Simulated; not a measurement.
# C4H10S2Si: results and run times by method

C4H10S2Si (SMILES CS[SiH]1CCCS1) has 17 atoms, and is taken here as neutral and with spin multiplicity 1. A run at the CCSD(T)/def2-SVP level (160 basis functions) needed 39 s, on 4 threads of an Arm Neoverse V1. Every run below took under a minute.

Neighbour distances include: Si–S 2.14 to 2.15 Å, C–S 1.82 to 1.84 Å, Si–C 1.89 Å, C–C 1.52 to 1.53 Å. Single points, computed with an electronic-structure code. Each run used 4 threads of an Arm Neoverse V1.

| Method | Basis | Energy (hartree) | Correlation energy (hartree) | Wall time | Notes |
| --- | --- | --- | --- | --- | --- |
| MP2 | def2-TZVPP (390 functions) | −1242.60971 | −1.16351 | 14 s | 19 frozen orbitals |
| CCSD(T) | def2-SVP (160 functions) | −1241.93457 | −1.04191 | 39 s | 19 frozen orbitals |

No cost ratio is given, since the runs differ in settings.

Another geometry was used too. Neighbour distances include: Si–S 2.14 to 2.15 Å, C–S 1.82 to 1.83 Å, Si–C 1.89 Å, C–C 1.52 Å. Single point, computed with an electronic-structure code. Settings: def2-SVP (160 functions); no search from other starts. r²SCAN-D4 took 2.8 s on 4 threads of an Arm Neoverse V1. Result: energy −1243.75671 hartree.

The CCSD(T)/def2-SVP run was launched with `dft run input.yaml --threads 4 --pin off --max-ram 7830MiB --events-out events.jsonl --progress --plain --runs-dir runs`.

Times are wall-clock times, each measured once on a host shared with other jobs, which makes it rough. The program was a development build of December 2026, and later builds may differ in speed. Unless noted, its times include a search for a lower state from other starts. Results belong to these settings; their convergence is not shown here.
